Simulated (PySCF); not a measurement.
How long does PBE0 take for C7H18BN?

C7H18BN has 27 atoms, and is taken here as neutral and with spin multiplicity 1. An NMR calculation at the PBE0/pcSseg-1 level (243 basis functions) took 87 s in PySCF, on 1 thread of an Arm Neoverse V1. Every run below took under five minutes.

Neighbour distances include: C–N 1.46 to 1.48 Å, B–N 1.72 Å, C–C 1.52 to 1.54 Å, B–C 1.62 to 1.64 Å. NMR calculations, computed with PySCF 2.14.0 (with in-house routines). Settings: pcSseg-1 (243 functions); density fitting. Each run used 1 thread of an Arm Neoverse V1.

Method  Mean C shielding (ppm)  Mean H shielding (ppm)  HOMO–LUMO gap (eV)  Wall time  Notes
KT2     152.2                   29.97                   5.91                93 s
PBE0    153.8                   30.14                   8.07                87 s       also field gradients and fields on a grid

No cost ratio is given, since the runs differ in settings.

Times are wall-clock times, each measured once on a shared host, where other jobs can slow it. Results belong to these settings; their convergence is not shown here.
